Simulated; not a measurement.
Timings for Cd2Se: PBE, RPA@PBE and more

Cd2Se has 3 atoms, and is taken here as neutral and with spin multiplicity 3, which need not be its ground state. A run at the RPA@PBE/def2-TZVP level (128 basis functions) finished in 4.3 s, on 4 threads of an Arm Neoverse V2, building on an earlier run. Every run below took under ten seconds.

Neighbour distances: Cd–Se 2.62 Å. Single points, computed with an electronic-structure code. Settings: unrestricted; no search from other starts. Each one ran with 4 threads of an Arm Neoverse V2.

Method        Basis                      Energy (hartree)  Correlation energy (hartree)  Wall time  Notes
PBE-D4        def2-TZVP (128 functions)  −2736.77218       –                             2.9 s      core potential; started from an earlier run
r²SCAN-D4     def2-TZVP (128 functions)  −2737.22153       –                             5.0 s      core potential; started from an earlier run
HF            STO-3G (72 functions)      −13196.75427      –                             1.0 s
B3LYP-D4      def2-TZVP (128 functions)  −2737.27716       –                             3.5 s      core potential; started from an earlier run
CAM-B3LYP-D4  def2-TZVP (128 functions)  −2737.17507       –                             4.1 s      core potential; started from an earlier run
r²SCAN0-D4    def2-TZVP (128 functions)  −2737.14022       –                             6.5 s      core potential; started from an earlier run
PBE-QIDH      def2-TZVP (128 functions)  −2736.25442       –                             5.5 s      9 frozen orbitals; core potential; started from an earlier run
MP2           def2-TZVP (128 functions)  −2734.86294       −1.23251                      2.0 s      9 frozen orbitals; core potential; started from an earlier run
RPA@PBE       def2-TZVP (128 functions)  −2735.22828       −1.66278                      4.3 s      9 frozen orbitals; core potential; started from an earlier run

No ratio to PBE-D4/def2-TZVP is drawn for the higher levels, because of a start from an earlier run.

The RPA@PBE/def2-TZVP run was launched with:
    dft run in.yaml --threads 4 --pin off --events-out ev --progress --plain --max-ram 3916MiB

Each time is the wall time of a single run on a host shared with other jobs, which makes it rough. The times of the program are those of a development build of December 2026. The results hold for the settings shown, and need not be converged.
